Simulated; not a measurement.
# Timings for C2H8GeO2: PBE, CCSD(T) and more

C2H8GeO2 (SMILES C[CH2][GeH]([OH])[OH]) has 13 atoms, and is taken here as neutral and with spin multiplicity 1. A run at the CCSD(T)/def2-TZVPP level (284 basis functions) needed 7.0 s, on one NVIDIA H100 GPU and 2 threads of an AMD EPYC 7R13 (Zen 3).

Neighbour distances include: Ge–O 1.78 Å, Ge–C 1.94 Å, C–C 1.52 Å, Ge–H 1.55 Å. Single points, run with an electronic-structure code. Each one ran with one NVIDIA H100 GPU and 2 threads of an AMD EPYC 7R13 (Zen 3).

| Method | Basis | Energy (hartree) | Correlation energy (hartree) | HOMO–LUMO gap (eV) | Dipole (D) | Wall time | Notes |
| --- | --- | --- | --- | --- | --- | --- | --- |
| PBE-D4 | def2-TZVPP (284 functions) | −2308.05441 | – | 6.26 | 1.52 | 2.1 s | also forces |
| r²SCAN-D4 | def2-TZVPP (284 functions) | −2308.50917 | – | 7.16 | 1.58 | 2.8 s | also forces |
| PBE0-D4 | def2-TZVPP (284 functions) | −2308.12398 | – | 8.64 | – | 3.0 s |  |
| ωB97M-V | def2-TZVPP (284 functions) | −2308.42654 | – | 12.45 | 1.70 | 4.4 s | also forces |
| ωB97X-V | def2-TZVPP (284 functions) | −2308.37755 | – | 12.97 | – | 3.4 s |  |
| B2PLYP | def2-TZVPP (284 functions) | −2308.09846 | – | – | – | 2.4 s | 13 frozen orbitals |
| MP2 | def2-QZVPP (557 functions) | −2307.12661 | −1.42415 | – | – | 4.5 s | 13 frozen orbitals |
| CCSD(T) | def2-TZVPP (284 functions) | −2306.81795 | −1.16874 | – | – | 7.0 s | 13 frozen orbitals |

No ratio to PBE-D4/def2-TZVPP is drawn for the higher levels, because of different settings or a GPU on a shared host.

The CCSD(T)/def2-TZVPP run was launched with `dft run in.yaml --threads 2 --pin off --events-out ev --progress --plain --max-ram 22528MiB --backend cuda --devices 0, --max-vram 18GiB`.

Times are wall-clock times, each measured once on a host shared with other jobs, which makes it rough. Other jobs may have used the GPU too. The times of the program are those of a development build of December 2026. Unless noted, its times include a search for a lower state from other starts. Results belong to these settings; their convergence is not shown here.
